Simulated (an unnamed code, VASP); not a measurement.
What PBE and HSE06 cost for NaAl16O24

The system is a supercell of composition NaAl16O24 with a charge of −1 per cell. A run at the HSE06 level (41 atoms, 1×1×1 shifted k mesh) took 6.3 s in the unnamed code, on one NVIDIA H100 GPU and 2 threads of an AMD EPYC 7R13 (Zen 3), building on an earlier run.

Cell: 41 atoms, edges of 5.181, 10.361 and 10.361 Å, angles of 55.3°, 8.54 Å³ per atom. Single points with forces, computed with the unnamed code. Settings: a 1×1×1 shifted k mesh; no spin polarisation. Each run used one NVIDIA H100 GPU and 2 threads of an AMD EPYC 7R13 (Zen 3).

Method  Basis                         Gap (eV)  Largest force (eV/Å)  Wall time  Notes
LDA     PAW (an earlier set), 420 eV  1.97      0.133                 3.4 s
PBE     PAW (an earlier set), 550 eV  2.07      0.025                 5.9 s
r²SCAN  PAW (an earlier set), 500 eV  2.14      0.103                 3.4 s
HSE06   PAW (an earlier set), 420 eV  2.51      0.117                 6.3 s      started from an earlier run; also populations and analysis of states

No ratio to PBE is drawn for r²SCAN or HSE06, since the runs differ in settings. The gap is 0.54 eV wider with HSE06 than with LDA. At one k point in this cell, the results of HSE06 may be off.

The cell is the same as above. Single points with forces and stress, run with VASP 6.6.1. Settings: no spin polarisation.

Method  Basis                       k mesh         Largest force (eV/Å)  Hardware                      Notes
PBE     PAW (Al, Na_pv, O), 520 eV  1×1×1          0.868                 1 MPI rank, AMD EPYC (Zen 4)
r²SCAN  PAW (Al, Na_pv, O), 580 eV  1×1×1 shifted  0.099                 1 MPI rank, Intel Xeon        symmetry off; also fields on a grid
HSE06   PAW (Al, Na_pv, O), 520 eV  1×1×1 shifted  0.098                 1 MPI rank, Intel Xeon        PRECFOCK = Fast; symmetry off; also fields on a grid

Each step of the HSE06 (VASP) run was launched with:
    mpirun -np 1 vasp_std > vasp.out

Each time is the wall time of a single run on a host shared with other jobs, which makes it rough. Other jobs may have used the GPU too. The times of the unnamed code are those of a development build of December 2026. Gaps lie between the cell's highest filled and lowest empty level on the k mesh. The 1×1×1 mesh is coarse, and a denser one would cost more. Results belong to these settings; their convergence is not shown here.
